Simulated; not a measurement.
# How long does PBE0 take for PdAu3?

PdAu3 has 4 atoms, and is taken here with a charge of +1 and with spin multiplicity 3, which need not be its ground state. A run at the PBE0-D4/def2-TZVP level (160 basis functions) needed 17 s, on 4 threads of an Arm Neoverse V2. Every run below took under a minute.

Neighbour distances: Au–Au 2.64 Å, Pd–Au 2.65 to 2.72 Å. Single points, computed with an electronic-structure code. Settings: def2-TZVP (160 functions); unrestricted; no search from other starts; core potential. Each one ran with 4 threads of an Arm Neoverse V2.

| Method | Energy (hartree) | Wall time | Notes |
| --- | --- | --- | --- |
| PBE-D4 | −535.05781 | 6.0 s | started from an earlier run |
| r²SCAN-D4 | −535.12144 | 32 s | started from an earlier run |
| PBE0-D4 | −534.87545 | 17 s |  |

No ratio to PBE-D4 is drawn for r²SCAN-D4 or PBE0-D4, because of different settings or a start from an earlier run.

The PBE0-D4 run was launched with `dft run in.yaml --threads 4 --pin off --events-out ev --progress --plain --max-ram 3916MiB`.

Times are wall-clock times, each measured once on a shared host, where other jobs can slow it. The program was a development build of December 2026, and later builds may differ in speed. Results belong to these settings; their convergence is not shown here.
